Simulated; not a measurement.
# Timings for CH3SSi: PBE, CCSD(T) and more

CH3SSi (SMILES [CH]=[SiH]S) has 6 atoms, and is taken here as neutral and with spin multiplicity 2. A run at the CCSD(T)/def2-TZVPP level (157 basis functions) needed 52 s, on 2 threads of an Intel Xeon Platinum 8259CL (Cascade Lake).

Neighbour distances include: Si–S 2.11 Å, Si–C 1.66 Å, S–H 1.34 Å, Si–H 1.47 Å. Single points, run with an electronic-structure code. Settings: def2-TZVPP (157 functions); unrestricted. Each run used 2 threads of an Intel Xeon Platinum 8259CL (Cascade Lake).
- PBE-D4: 6.0 s; energy −727.15774 hartree
- r²SCAN-D4: 10 s; energy −727.45428 hartree
- B3LYP-D4: 4.5 s; energy −727.57609 hartree
- PBE0-D4: 6.5 s; energy −727.22012 hartree
- ωB97M-V: 15 s; energy −727.46072 hartree
- CCSD(T) (11 frozen orbitals): 52 s; energy −726.51616 hartree, correlation energy −0.48685 hartree

No ratio to PBE-D4 is drawn for the higher levels, because of different settings or searches for a lower state. ⟨S²⟩ of the unrestricted determinant reaches 0.98, against 0.75 for a pure spin state.

The CCSD(T) run was launched with `dft run in.yaml --threads 2 --pin off --events-out ev --progress --plain --max-ram 4352MiB`.

Each time is the wall time of a single run on a host shared with other jobs, which makes it rough. The program was a development build of December 2026, and later builds may differ in speed. Unless noted, its times include a search for a lower state from other starts. The results hold for the settings shown, and need not be converged.
